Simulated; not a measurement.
# Timings for C3H10BFO2: r²SCAN, CCSD(T) and more

C3H10BFO2 (SMILES COC[O+](C)[BH2-]F) has 17 atoms, and is taken here as neutral and with spin multiplicity 1. A run at the CCSD(T)/def2-SVP level (148 basis functions) finished in 51 s, on 4 threads of an Arm Neoverse V1.

Neighbour distances include: C–O 1.37 to 1.47 Å, B–F 1.39 Å, B–O 1.69 Å, C–H 1.10 to 1.11 Å. Single points, run with an electronic-structure code. Each run used 4 threads of an Arm Neoverse V1.
- MP2 (def2-TZVPP, 357 functions; 7 frozen orbitals): 11 s; energy −394.82413 hartree, correlation energy −1.37441 hartree
- CCSD(T) (def2-SVP, 148 functions; 7 frozen orbitals): 51 s; energy −394.16937 hartree, correlation energy −1.18316 hartree

No ratio is drawn from the two times, since the runs differ in settings.

Another geometry was used too. Neighbour distances include: C–O 1.38 to 1.43 Å, B–F 1.37 Å, B–O 1.71 Å, C–H 1.09 to 1.10 Å. Single point, run with an electronic-structure code. Settings: def2-SVP (148 functions); no search from other starts. r²SCAN-D4 took 2.2 s on 4 threads of an Arm Neoverse V1. Result: energy −394.98009 hartree.

The CCSD(T)/def2-SVP run was launched with `dft run input.yaml --threads 4 --pin off --max-ram 7830MiB --events-out events.jsonl --progress --plain --runs-dir runs`.

Times are wall-clock times, each measured once on a host shared with other jobs, which makes it rough. The program was a development build of December 2026, and later builds may differ in speed. Unless noted, its times include a search for a lower state from other starts. The results hold for the settings shown, and need not be converged.
